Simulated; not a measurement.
# Cs9Sn8I23: results and run times by method

The system is a supercell of composition Cs9Sn8I23 with a charge of −1 per cell. A run at the HSE06 level (40 atoms, 1×1×1 shifted k mesh) took 53 s, on one NVIDIA GB200 GPU and 8 threads of an Arm Neoverse V2.

Cell: 40 atoms, edges of 12.314 Å, angles of 90°, 46.69 Å³ per atom. Single points with forces, populations and analysis of states, computed with an electronic-structure code. Settings: a 1×1×1 shifted k mesh; spin-polarised; symmetry off. Hardware for each run: one NVIDIA GB200 GPU and 8 threads of an Arm Neoverse V2.

| Method | Basis | Gap (eV) | Largest force (eV/Å) | Net moment (μB) | Wall time |
| --- | --- | --- | --- | --- | --- |
| r²SCAN | PAW, 500 eV | 0.20 | 0.148 | 1.00 | 8.0 s |
| HSE06 | PAW, 420 eV | – | 0.090 | – | 53 s |

No ratio is drawn from the two times, since the runs differ in settings. At one k point in this cell, the results of HSE06 may be off.

The HSE06 run was launched with `dft run in.yaml --threads 8 --pin off --max-ram 118750MiB --runs-dir r --events-out ev --progress --plain --backend cuda --devices 0, --max-vram 170GiB`.

Each time is the wall time of a single run on a shared host, where other jobs can slow it. Other jobs may have used the GPU too. The program was a development build of December 2026, and later builds may differ in speed. With spin, its times can include a search for a lower state. Gaps lie between the cell's highest filled and lowest empty level on the k mesh. The results hold for the settings shown, and need not be converged.
